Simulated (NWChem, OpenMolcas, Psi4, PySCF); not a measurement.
# Si3H8: results and run times by method

Si3H8 (SMILES [SiH3][SiH2][SiH3]) has 11 atoms, and is taken here as neutral and with spin multiplicity 3, which need not be its ground state. A run at the CCSD(T)/6-31G* level (70 basis functions) finished in 20 s in Psi4, on 1 thread of an Intel Xeon 6975P-C (Granite Rapids).

Neighbour distances: Si–Si 2.34 Å, Si–H 1.49 Å. Single points, run with Psi4 1.11. Settings: 6-31G* (70 functions); unrestricted.

| Method | Energy (hartree) | Correlation energy (hartree) | Dipole (D) | Wall time | Hardware | Notes |
| --- | --- | --- | --- | --- | --- | --- |
| PBE | −872.51950 | – | 0.10 | 25 s | 1 thread, Intel Xeon 6975P-C (Granite Rapids) | also forces |
| r²SCAN | −872.89861 | – | 0.08 | 94 s | 1 thread, AMD EPYC 7R43 (Zen 3) |  |
| HF | −871.13660 | – | 0.00 | 2.5 s | 1 thread, Intel Xeon 6975P-C (Granite Rapids) |  |
| B3LYP | −873.05057 | – | 0.08 | 63 s | 1 thread, Intel Xeon Platinum 8175M (Skylake) |  |
| HSE06 | −872.65662 | – | 0.06 | 3.2 min | 1 thread, Intel Xeon Platinum 8175M (Skylake) | also forces |
| PBE0 | −872.60986 | – | 0.06 | 34 s | 1 thread, AMD EPYC 7R43 (Zen 3) |  |
| DSD-PBEP86 | −872.03010 | – | – | 30 s | 1 thread, AMD EPYC 7R43 (Zen 3) | 15 frozen orbitals; density fitting for correlation |
| MP2 | −871.37473 | −0.23813 | – | 3.9 s | 1 thread, Intel Xeon 6975P-C (Granite Rapids) | 15 frozen orbitals |
| MP3 | −871.42215 | −0.28555 | – | 8.7 s | 1 thread, AMD EPYC 7R43 (Zen 3) | 15 frozen orbitals |
| CCSD | −871.43829 | −0.30168 | – | 15 s | 1 thread, Intel Xeon 6975P-C (Granite Rapids) | 15 frozen orbitals |
| CCSD(T) | −871.44827 | −0.31166 | – | 20 s | 1 thread, Intel Xeon 6975P-C (Granite Rapids) | 15 frozen orbitals |

With matching settings and hardware, PBE0 took about 0.36 times as long as r²SCAN. A ratio under one can come from fewer iterations or a quieter host. No ratio to r²SCAN is drawn for the other higher levels, since the runs differ in hardware or settings. MP2 gives 76 % of the correlation energy of CCSD(T).

The geometry is the same as above. Single points, computed with PySCF 2.14.0. Settings: 6-31G* (70 functions); unrestricted.

| Method | Energy (hartree) | Correlation energy (hartree) | Dipole (D) | Hardware | Notes |
| --- | --- | --- | --- | --- | --- |
| PBE | −872.51950 | – | 0.10 | 1 thread, Arm Neoverse V2 |  |
| r²SCAN | −872.89863 | – | 0.08 | 1 thread, Arm Neoverse V2 |  |
| B3LYP | −873.05057 | – | 0.08 | 1 thread, Arm Neoverse V2 |  |
| B2PLYP | −872.54812 | – | – | 1 thread, Arm Neoverse V1 | 15 frozen orbitals |
| CCSD(T) | −871.44827 | −0.31166 | – | 1 thread, Arm Neoverse V2 | 15 frozen orbitals |

The geometry is the same as above. Single points, computed with OpenMolcas 26.06. Settings: 6-31G* (70 functions). Hardware for each run: 1 thread of an Arm Neoverse V2.

| Method | Energy (hartree) | Dipole (D) | Notes |
| --- | --- | --- | --- |
| PBE | −872.51950 | 0.10 | unrestricted |
| r²SCAN | −872.89868 | 0.08 | unrestricted |
| HF | −871.13660 | 0.00 | unrestricted |
| B3LYP | −873.05057 | 0.08 | unrestricted |
| CCSD(T) | −871.44827 | – | 15 frozen orbitals; restricted open-shell |

The geometry is the same as above. Single points, computed with NWChem 7.3.0. Settings: 6-31G* (70 functions); unrestricted.

| Method | Energy (hartree) | Correlation energy (hartree) | Dipole (D) | Hardware | Notes |
| --- | --- | --- | --- | --- | --- |
| SVWN5 | −869.42928 | – | 0.13 | 1 thread, Intel Xeon Platinum 8259CL (Cascade Lake) |  |
| r²SCAN | −872.89864 | – | 0.08 | 1 thread, Intel Xeon Platinum 8259CL (Cascade Lake) |  |
| HF | −871.13660 | – | 0.00 | 1 thread, Intel Xeon 6975P-C (Granite Rapids) |  |
| PBE0 | −872.60986 | – | 0.06 | 1 thread, Intel Xeon Platinum 8259CL (Cascade Lake) |  |
| MP2 | −871.37473 | −0.23813 | – | 1 thread, Intel Xeon 6975P-C (Granite Rapids) | 15 frozen orbitals |
| CCSD(T) | −871.44827 | −0.31166 | – | 1 thread, Intel Xeon Platinum 8259CL (Cascade Lake) | 15 frozen orbitals |

MP2 gives 76 % of the correlation energy of CCSD(T).

The CCSD(T) (Psi4) run was launched with `psi4 -i h8si3.inp -o h8si3.out -n 1`.

Each time is the wall time of a single run on a shared host, where other jobs can slow it. Results belong to these settings; their convergence is not shown here.
